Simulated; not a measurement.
# Timings for BN3H6: PBE, PBE0 and more

BN3H6 has 10 atoms, and is taken here as neutral and with spin multiplicity 3, which need not be its ground state. A run at the PBE0-D4/def2-TZVP level (160 basis functions) took 5.5 s, on 2 threads of an Arm Neoverse V2. Every run below took under ten seconds.

Neighbour distances: B–N 1.44 Å, N–H 1.02 Å. Single points, run with an electronic-structure code. Settings: def2-TZVP (160 functions); unrestricted; no search from other starts. Each one ran with 2 threads of an Arm Neoverse V2.
- PBE-D4 (started from an earlier run): 4.3 s; energy −192.48375 hartree
- r²SCAN-D4 (started from an earlier run): 8.0 s; energy −192.60538 hartree
- PBE0-D4: 5.5 s; energy −192.48363 hartree

No ratio to PBE-D4 is drawn for r²SCAN-D4 or PBE0-D4, because of different settings or a start from an earlier run.

The PBE0-D4 run was launched with `dft run in.yaml --threads 2 --pin off --events-out ev --progress --plain --max-ram 4352MiB`.

Each time is the wall time of a single run on a host shared with other jobs, which makes it rough. The times of the program are those of a development build of December 2026. Results belong to these settings; their convergence is not shown here.
